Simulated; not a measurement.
What HF and r²SCAN cost for GaSi2HF

GaSi2HF (SMILES F[Si]#[Si][GaH+]) has 5 atoms, and is taken here with a charge of +1 and with spin multiplicity 1. A run at the r²SCAN-D4/def2-SVP level (87 basis functions) finished in 1.9 s, on 2 threads of an Arm Neoverse V2. Every run below took under ten seconds.

Neighbour distances: Ga–Si 2.59 Å, Si–Si 2.41 Å, Si–F 1.76 Å, Ga–H 1.70 Å. Single points, run with an electronic-structure code. Each run used 2 threads of an Arm Neoverse V2.

Method     Basis                    Energy (hartree)  HOMO–LUMO gap (eV)  Wall time  Notes
r²SCAN-D4  def2-SVP (87 functions)  −2603.33291       0.72                1.9 s      no search from other starts
HF         STO-3G (42 functions)    −2570.40875       –                   0.66 s

No ratio is drawn from the two times, since the runs differ in settings.

The r²SCAN-D4/def2-SVP run was launched with:
    dft run input.yaml --threads 2 --pin off --max-ram 4350MiB --events-out events.jsonl --progress --plain --runs-dir runs

Times are wall-clock times, each measured once on a shared host, where other jobs can slow it. The times of the program are those of a development build of December 2026. Unless noted, its times include a search for a lower state from other starts. Results belong to these settings; their convergence is not shown here.
